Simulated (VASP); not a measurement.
# The cost of calculations on Si4C3

The system is a periodic cell of composition Si4C3. A run at the HSE06 level (7 atoms, 2×2×2 k mesh) needed 7.1 min in VASP, with 1 MPI rank on an Intel Xeon Platinum 8481C (Sapphire Rapids).

Cell: 7 atoms, space group P1, edges of 4.360 Å, angles of 90°, 11.84 Å³ per atom. Single points with forces and stress, run with VASP 6.6.1. Settings: a 2×2×2 k mesh; no spin polarisation. Each one ran with 1 MPI rank on an Intel Xeon Platinum 8481C (Sapphire Rapids).

| Method | Basis | Gap (eV) | Pressure (GPa) | Largest force (eV/Å) | Wall time |
| --- | --- | --- | --- | --- | --- |
| PBE | PAW (C, Si), 600 eV | none | −1.5 | 1.547 | 30 s |
| HSE06 | PAW (C, Si), 520 eV | none | −6.1 | 1.610 | 7.1 min |

No ratio is drawn from the two times, since the runs differ in settings. The forces show that the atoms are well away from equilibrium. The time of HSE06 includes a first step with PBE, which took 18 s.

Each step of the HSE06 run was launched with `mpirun -np 1 vasp_std > vasp.out`.

Times are wall-clock times, each measured once on a shared host, where other jobs can slow it. The 2×2×2 mesh is coarse, and a denser one would cost more. Results belong to these settings; their convergence is not shown here.
